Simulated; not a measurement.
Co3S2: results and run times by method

Co3S2 has 5 atoms, and is taken here with a charge of +1 and with spin multiplicity 1. A run at the RPA@PBE/def2-TZVP level (209 basis functions) needed 2.0 min, on 4 threads of an Arm Neoverse V1, building on an earlier run.

Neighbour distances: Co–Co 2.24 Å, Co–S 2.16 to 2.17 Å. Single points, run with an electronic-structure code. Settings: no search from other starts. Each one ran with 4 threads of an Arm Neoverse V1.

Method     Basis                      Energy (hartree)  Correlation energy (hartree)  HOMO–LUMO gap (eV)  Wall time  Notes
PBE-D4     def2-TZVP (209 functions)  −4943.60526       –                             0.09                4.7 s      started from an earlier run
r²SCAN-D4  def2-TZVP (209 functions)  −4944.47196       –                             0.56                11 s       started from an earlier run
HF         6-31G (107 functions)      −4937.81040       –                             8.69                10 s
B3LYP-D4   6-31G (107 functions)      −4943.81676       –                             2.61                7.0 s
PBE0-D4    def2-TZVP (209 functions)  −4943.47194       –                             2.91                26 s       started from an earlier run
PBE-QIDH   def2-TZVP (209 functions)  −4942.71069       –                             –                   70 s       25 frozen orbitals; started from an earlier run
MP2        def2-TZVP (209 functions)  −4940.83454       −2.27893                      –                   2.0 min    25 frozen orbitals; started from an earlier run
RPA@PBE    def2-TZVP (209 functions)  −4941.60528       −3.57257                      –                   2.0 min    25 frozen orbitals; started from an earlier run

At the same numerical settings on the same kind of machine, B3LYP-D4/6-31G took about 0.70 times as long as HF/6-31G. A ratio under one can come from fewer iterations or a quieter host. No ratio to HF/6-31G is drawn for the other higher levels, since the runs differ in settings.

The RPA@PBE/def2-TZVP run was launched with:
    dft run in.yaml --threads 4 --pin off --events-out ev --progress --plain --max-ram 4787MiB

Times are wall-clock times, each measured once on a shared host, where other jobs can slow it. The program was a development build of December 2026, and later builds may differ in speed. Results belong to these settings; their convergence is not shown here.
